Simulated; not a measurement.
# The cost of calculations on SnAsPH5

SnAsPH5 has 8 atoms, and is taken here as neutral and with spin multiplicity 2. A run at the r²SCAN-D4/def2-SVP level (101 basis functions) needed 3.6 s, on 2 threads of an Arm Neoverse V2. Every run below took under ten seconds.

Neighbour distances include: Sn–As 2.85 Å, Sn–P 2.61 Å, As–P 2.24 Å, Sn–H 1.79 Å. No bond of normal length joins SnAsPH3, H and H, which come within 0.81 Å. Single points, run with an electronic-structure code. Settings: unrestricted. Each run used 2 threads of an Arm Neoverse V2.
- r²SCAN-D4 (def2-SVP, 101 functions; no search from other starts; core potential): 3.6 s; energy −2794.14883 hartree
- HF (STO-3G, 59 functions): 3.6 s; energy −8512.31092 hartree

No ratio is drawn from the two times, since the runs differ in settings.

The r²SCAN-D4/def2-SVP run was launched with `dft run input.yaml --threads 2 --pin off --max-ram 4350MiB --events-out events.jsonl --progress --plain --runs-dir runs`.

Times are wall-clock times, each measured once on a shared host, where other jobs can slow it. The times of the program are those of a development build of December 2026. Unless noted, its times include a search for a lower state from other starts. The results hold for the settings shown, and need not be converged.
